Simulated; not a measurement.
# C2H3FO2 at 11 levels of theory: results, times and hardware

C2H3FO2 (SMILES CF.O=C=O) has 8 atoms, and is taken here as neutral and with spin multiplicity 1. A run at the CCSD(T)/def2-TZVPPD level (245 basis functions) finished in 2.9 min, on 4 threads of an Arm Neoverse V1.

Neighbour distances: C–F 1.38 Å, C–O 1.16 Å, C–H 1.09 Å. No bond of normal length joins CO2 and CH3F, which come within 2.76 Å. Single points, run with an electronic-structure code. Each run used 4 threads of an Arm Neoverse V1.

| Method | Basis | Energy (hartree) | Correlation energy (hartree) | Wall time | Notes |
| --- | --- | --- | --- | --- | --- |
| BLYP-D4 | def2-TZVPPD (245 functions) | −328.43662 | – | 2.1 s |  |
| PBE-D4 | def2-TZVPPD (245 functions) | −328.13443 | – | 1.8 s |  |
| B97M-V | def2-TZVPPD (245 functions) | −328.39635 | – | 7.5 s |  |
| r²SCAN-D4 | def2-TZVPPD (245 functions) | −328.31805 | – | 3.4 s |  |
| HF | STO-3G (28 functions) | −322.23372 | – | 0.10 s |  |
| B3LYP-D4 | def2-TZVPPD (245 functions) | −328.48739 | – | 2.4 s |  |
| HSE06-D4 | def2-TZVPPD (245 functions) | −328.11371 | – | 2.3 s |  |
| ωB97M-V | def2-TZVPPD (245 functions) | −328.37741 | – | 7.0 s |  |
| B2PLYP | def2-TZVPPD (245 functions) | −328.26702 | – | 5.5 s | 5 frozen orbitals |
| MP2 | def2-QZVPPD (423 functions) | −327.95047 | −1.11476 | 16 s | 5 frozen orbitals |
| CCSD(T) | def2-TZVPPD (245 functions) | −327.90923 | −1.08701 | 2.9 min | 5 frozen orbitals |

On like hardware and at like settings, ωB97M-V/def2-TZVPPD took about 3.9 times as long as PBE-D4/def2-TZVPPD, B2PLYP/def2-TZVPPD about 3.0 times and CCSD(T)/def2-TZVPPD about 95 times. No ratio to PBE-D4/def2-TZVPPD is drawn for MP2/def2-QZVPPD, since the runs differ in settings.

The CCSD(T)/def2-TZVPPD run was launched with `dft run in.yaml --threads 4 --pin off --events-out ev --progress --plain --max-ram 9574MiB`.

Each time is the wall time of a single run on a host shared with other jobs, which makes it rough. The times of the program are those of a development build of December 2026. Unless noted, its times include a search for a lower state from other starts. Results belong to these settings; their convergence is not shown here.
